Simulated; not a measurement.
# How long does HSE06 take for In3GaN4?

The system is a crystal of composition In3GaN4. A run at the HSE06 level (8 atoms, 4×2×4 k mesh) took 72 s, on 4 threads of an Intel Xeon 6975P-C (Granite Rapids). Every run below took under five minutes.

Cell: 8 atoms, space group Pmm2, edges of 3.434, 6.908 and 4.874 Å, angles of 90°, 14.45 Å³ per atom. Single points with forces, stress and bands on a path, computed with an electronic-structure code. Settings: no spin polarisation. Each run used 4 threads of an Intel Xeon 6975P-C (Granite Rapids).
- PBE (plane waves to 420 eV with PAW; 8×4×6 mesh; also fields on a grid): 11 s; no gap, pressure 4.4 GPa, largest force 0.066 eV/Å
- r²SCAN (plane waves to 500 eV with PAW; 8×4×6 mesh): 12 s; gap 0.20 eV, pressure 0.0 GPa, largest force 0.005 eV/Å
- HSE06 (plane waves to 420 eV with PAW; 4×2×4 mesh): 72 s; gap 0.89 eV, pressure −1.1 GPa, largest force 0.137 eV/Å

No ratio to PBE is drawn for r²SCAN or HSE06, since the runs differ in settings.

Starting cell: 8 atoms, space group Pmm2, edges of 3.469, 6.976 and 4.928 Å, angles of 90°, 14.91 Å³ per atom. Relaxation of cell and atoms, computed with an electronic-structure code. Further output: fields on a grid. Settings: plane waves to 500 eV with PAW; a 6×4×6 k mesh; no spin polarisation. r²SCAN took 40 s on 4 threads of an Intel Xeon 6975P-C (Granite Rapids). Result: relaxed volume 14.45 Å³/atom, gap 0.20 eV.

The HSE06 run was launched with `dft run input.yaml --threads 4 --pin off --max-ram 6451MiB --backend cpu --events-out ev --progress --plain --runs-dir out`.

Times are wall-clock times, each measured once on a host shared with other jobs, which makes it rough. The program was a development build of December 2026, and later builds may differ in speed. Gaps are read on the k mesh, which can miss the band edges. The results hold for the settings shown, and need not be converged.
